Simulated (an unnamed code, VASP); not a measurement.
# The cost of calculations on Sn33Te32

The system is a supercell of composition Sn33Te32. A run at the HSE06 level (65 atoms, 1×1×1 shifted k mesh) finished in 99 s in the unnamed code, on one NVIDIA GB300 GPU and 8 threads of an Arm Neoverse V2.

Cell: 65 atoms, edges of 12.569 Å, angles of 90°, 30.55 Å³ per atom. Single point with forces, populations and analysis of states, computed with the unnamed code. Settings: plane waves to 420 eV with PAW; a 1×1×1 shifted k mesh; no spin polarisation; symmetry off. HSE06 took 99 s on one NVIDIA GB300 GPU and 8 threads of an Arm Neoverse V2. Result: largest force 0.188 eV/Å.

At one k point in this cell, the results of HSE06 may be off.

The cell is the same as above. Single point with forces and stress, computed with VASP 6.6.1. Settings: plane waves to 400 eV with PAW (Sn_d, Te); a 1×1×1 shifted k mesh; no spin polarisation; symmetry off. PBEsol result: pressure 1.5 GPa, largest force 0.088 eV/Å.

The HSE06 run was launched with `dft run in.yaml --threads 8 --pin off --max-ram 118750MiB --runs-dir r --events-out ev --progress --plain --backend cuda --devices 0,`.

Times are wall-clock times, each measured once on a shared host, where other jobs can slow it. Other jobs may have used the GPU too. The unnamed code was a development build of December 2026, and later builds may differ in speed. The results hold for the settings shown, and need not be converged.
